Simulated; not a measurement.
# The cost of calculations on WH4

WH4 has 5 atoms, and is taken here as neutral and with spin multiplicity 1. A run at the CCSD(T)/def2-TZVPP level (112 basis functions) finished in 88 s, on 1 thread of an AMD EPYC 7R13 (Zen 3). Every run below took under five minutes.

Neighbour distances: W–H 1.70 Å. Single points, run with an electronic-structure code. Settings: core potential.

| Method | Basis | Energy (hartree) | Correlation energy (hartree) | Wall time | Hardware | Notes |
| --- | --- | --- | --- | --- | --- | --- |
| PBE | def2-SVP (52 functions) | −69.36956 | – | 29 s | 1 thread, Intel Xeon Platinum 8259CL (Cascade Lake) | unrestricted |
| B97M-V | def2-SVP (52 functions) | −69.33383 | – | 2.2 min | 1 thread, Intel Xeon Platinum 8259CL (Cascade Lake) | unrestricted |
| r²SCAN | def2-SVP (52 functions) | −69.37223 | – | 53 s | 1 thread, Intel Xeon Platinum 8259CL (Cascade Lake) | unrestricted |
| HF | def2-SVP (52 functions) | −68.57755 | – | 4.4 s | 1 thread, Intel Xeon Platinum 8259CL (Cascade Lake) | unrestricted |
| B3LYP | def2-SVP (52 functions) | −69.37832 | – | 48 s | 1 thread, Intel Xeon Platinum 8259CL (Cascade Lake) | unrestricted |
| PBE0 | def2-SVP (52 functions) | −69.32213 | – | 23 s | 1 thread, Intel Xeon Platinum 8259CL (Cascade Lake) | unrestricted |
| ωB97M-V | def2-SVP (52 functions) | −69.21856 | – | 62 s | 1 thread, Intel Xeon Platinum 8259CL (Cascade Lake) | unrestricted |
| B2PLYP | def2-SVP (52 functions) | −69.11682 | – | 35 s | 1 thread, Intel Xeon Platinum 8259CL (Cascade Lake) | 4 frozen orbitals; unrestricted |
| RPA@PBE | def2-SVP (52 functions) | −68.90189 | −0.35872 | 37 s | 1 thread, Intel Xeon Platinum 8259CL (Cascade Lake) | 4 frozen orbitals; unrestricted |
| RPA@PBE | def2-TZVPP (112 functions) | −69.00184 | −0.43318 | 59 s | 1 × NVIDIA H100 + 2 threads, AMD EPYC 7R13 (Zen 3) | 4 frozen orbitals; unrestricted |
| CCSD(T) | def2-SVP (52 functions) | −68.75460 | −0.22320 | 7.5 s | 1 thread, Intel Xeon Platinum 8259CL (Cascade Lake) | 4 frozen orbitals |
| CCSD(T) | def2-TZVPP (112 functions) | −68.82457 | −0.26405 | 88 s | 1 thread, AMD EPYC 7R13 (Zen 3) | 4 frozen orbitals; also forces |

No ratio to PBE/def2-SVP is drawn for the higher levels, because of different hardware or settings or searches for a lower state. ⟨S²⟩ of the unrestricted determinant reaches 1.00, against 0.00 for a pure spin state.

The CCSD(T)/def2-TZVPP run was launched with `dft run in.yaml --threads 1 --pin off --events-out ev --progress --plain --max-ram 4096MiB --backend cpu`.

Times are wall-clock times, each measured once on a shared host, where other jobs can slow it. Other jobs may have used the GPU too. The times of the program are those of a development build of December 2026. Unless noted, its times include a search for a lower state from other starts. The results hold for the settings shown, and need not be converged.
